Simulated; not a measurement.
Timings for SiPNHO: HF and r²SCAN

SiPNHO (SMILES [N]1[SiH]2OP12) has 5 atoms, and is taken here as neutral and with spin multiplicity 2. A run at the r²SCAN-D4/def2-SVP level (69 basis functions) needed 3.3 s, on 1 thread of an Arm Neoverse V2. Every run below took under ten seconds.

Neighbour distances include: Si–P 2.42 Å, P–O 1.73 Å, P–N 1.72 Å, Si–O 1.66 Å. Single points, computed with an electronic-structure code. Settings: unrestricted. Each run used 1 thread of an Arm Neoverse V2.

Method     Basis                    Energy (hartree)  Wall time  Notes
r²SCAN-D4  def2-SVP (69 functions)  −760.96492        3.3 s      no search from other starts
HF         STO-3G (29 functions)    −750.60630        0.67 s

No ratio is drawn from the two times, since the runs differ in settings. ⟨S²⟩ of the unrestricted determinant reaches 1.28, against 0.75 for a pure spin state.

The r²SCAN-D4/def2-SVP run was launched with:
    dft run input.yaml --threads 1 --pin off --max-ram 2610MiB --events-out events.jsonl --progress --plain --runs-dir runs

Each time is the wall time of a single run on a host shared with other jobs, which makes it rough. The times of the program are those of a development build of December 2026. Unless noted, its times include a search for a lower state from other starts. Results belong to these settings; their convergence is not shown here.
